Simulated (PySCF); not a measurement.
# C5H7OS2 at 2 levels of theory: results, times and hardware

C5H7OS2 (SMILES COC[c+]1sccs1) has 15 atoms, and is taken here with a charge of +1 and with spin multiplicity 1. An NMR calculation at the PBE0/pcSseg-1 level (185 basis functions) needed 40 s in PySCF, on 1 thread of an Intel Xeon Platinum 8488C (Sapphire Rapids).

Neighbour distances: C–S 1.69 to 1.72 Å, C–O 1.40 to 1.42 Å, C–C 1.34 to 1.48 Å, C–H 1.08 to 1.10 Å. NMR calculations with field gradients and a triplet excitation, run with PySCF 2.14.0 (with in-house routines). Settings: pcSseg-1 (185 functions); density fitting. Each run used 1 thread of an Intel Xeon Platinum 8488C (Sapphire Rapids).

| Method | Mean C shielding (ppm) | Mean H shielding (ppm) | HOMO–LUMO gap (eV) | Wall time |
| --- | --- | --- | --- | --- |
| LDA | 47.7 | 25.24 | 2.29 | 31 s |
| PBE0 | 53.3 | 25.81 | 4.64 | 40 s |

No cost ratio is given, since the runs differ in settings.

Times are wall-clock times, each measured once on a host shared with other jobs, which makes it rough. The results hold for the settings shown, and need not be converged.
